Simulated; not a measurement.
# C2H6AlCl3O at 11 levels of theory: results, times and hardware

C2H6AlCl3O (SMILES C[O+](C)[Al-]([Cl])([Cl])[Cl]) has 13 atoms, and is taken here as neutral and with spin multiplicity 1. A run at the CCSD(T)/def2-SVP level (144 basis functions) took 23 s, on 4 threads of an Arm Neoverse V2. Every run below took under a minute.

Neighbour distances: Al–Cl 2.11 Å, Al–O 1.92 Å, C–O 1.44 Å, C–H 1.09 Å. Single points, computed with an electronic-structure code. Hardware for each run: 4 threads of an Arm Neoverse V2.

| Method | Basis | Energy (hartree) | Correlation energy (hartree) | HOMO–LUMO gap (eV) | Dipole (D) | Wall time | Notes |
| --- | --- | --- | --- | --- | --- | --- | --- |
| LDA | def2-TZVPP (345 functions) | −1771.62397 | – | 6.17 | – | 2.3 s |  |
| revPBE-D4 | def2-TZVPP (345 functions) | −1778.09513 | – | 6.44 | – | 3.8 s |  |
| B97M-V | def2-TZVPP (345 functions) | −1777.99769 | – | 7.08 | – | 19 s |  |
| r²SCAN-D4 | def2-TZVPP (345 functions) | −1778.23461 | – | 7.14 | 6.33 | 9.5 s | also forces |
| HSE06-D4 | def2-TZVPP (345 functions) | −1777.65593 | – | 7.96 | – | 8.0 s |  |
| PBE0-D4 | def2-TZVPP (345 functions) | −1777.69422 | – | 8.74 | – | 8.0 s |  |
| r²SCANh-D4 | def2-TZVPP (345 functions) | −1778.22258 | – | 8.00 | – | 12 s |  |
| PBE-QIDH | def2-TZVPP (345 functions) | −1777.33335 | – | – | – | 15 s | 23 frozen orbitals |
| MP2 | def2-TZVPP (345 functions) | −1776.10603 | −1.23462 | – | – | 10 s | 23 frozen orbitals |
| RPA@PBE | def2-TZVPP (345 functions) | −1776.81350 | −2.02174 | – | – | 12 s | 23 frozen orbitals |
| CCSD(T) | def2-SVP (144 functions) | −1775.16649 | −1.02532 | – | – | 23 s | 23 frozen orbitals |

On like hardware and at like settings, PBE-QIDH/def2-TZVPP took about 6.3 times as long as LDA/def2-TZVPP, MP2/def2-TZVPP about 4.3 times and RPA@PBE/def2-TZVPP about 5.2 times. No ratio to LDA/def2-TZVPP is drawn for r²SCAN-D4/def2-TZVPP or CCSD(T)/def2-SVP, since the runs differ in settings.

The CCSD(T)/def2-SVP run was launched with `dft run in.yaml --threads 4 --pin off --events-out ev --progress --plain --max-ram 11315MiB`.

Each time is the wall time of a single run on a shared host, where other jobs can slow it. The program was a development build of December 2026, and later builds may differ in speed. Unless noted, its times include a search for a lower state from other starts. The results hold for the settings shown, and need not be converged.
